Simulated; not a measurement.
# Timings for Li3Ge4N: PBE and r²SCAN

The system is a crystal of composition Li3Ge4N. A run at the r²SCAN level (8 atoms, 12×12×4 k mesh) needed 48 s, on 1 thread of an Intel Xeon at 2.7 GHz.

Cell: 8 atoms, space group P-3m1, edges of 3.923, 3.923 and 9.972 Å, angles of 90°, 90° and 120°, 16.62 Å³ per atom. Single points with forces and stress, run with an electronic-structure code. Settings: no spin polarisation. Hardware for each run: 1 thread of an Intel Xeon at 2.7 GHz.
- PBE (plane waves to 420 eV with PAW; 6×6×2 mesh): 7.6 s; no gap, pressure 0.1 GPa, largest force 0.040 eV/Å
- r²SCAN (plane waves to 500 eV with PAW; 12×12×4 mesh): 48 s; no gap, pressure −2.2 GPa, largest force 0.408 eV/Å

No ratio is drawn from the two times, since the runs differ in settings.

The r²SCAN run was launched with `dft run input.yaml --threads 1 --pin off --max-ram 2560MiB --backend cpu --events-out ev --progress --plain --runs-dir out`.

Times are wall-clock times, each measured once on a host shared with other jobs, which makes it rough. The times of the program are those of a development build of December 2026. Results belong to these settings; their convergence is not shown here.
